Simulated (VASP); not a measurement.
# How long does HSE06 take for Pt3Ga?

The system is a crystal of composition Pt3Ga. A run at the HSE06 level (8 atoms, 2×2×2 k mesh) took 38 min in VASP, with 1 MPI rank on an AMD EPYC (Zen 5).

Cell: 8 atoms, space group Cmmm, edges of 6.039, 6.778 and 6.778 Å, angles of 85.8°, 116.5° and 63.5°, 26.15 Å³ per atom. Single points with forces, stress and fields on a grid, computed with VASP 6.6.1. Settings: no spin polarisation. Each run used 1 MPI rank on an AMD EPYC (Zen 5).

| Method | Basis | k mesh | Gap (eV) | Pressure (GPa) | Wall time |
| --- | --- | --- | --- | --- | --- |
| PBE | PAW (Ga_d, Pt), 500 eV | 7×7×7 | none | −22.7 | 9.6 min |
| HSE06 | PAW (Ga_d, Pt), 400 eV | 2×2×2 | none | −24.5 | 38 min |

No ratio is drawn from the two times, since the runs differ in settings. The time of HSE06 includes a first step with PBE, which took 33 s.

Each step of the HSE06 run was launched with `mpirun -np 1 vasp_std > vasp.out`.

Each time is the wall time of a single run on a shared host, where other jobs can slow it. The 2×2×2 mesh is coarse, and a denser one would cost more. The results hold for the settings shown, and need not be converged.
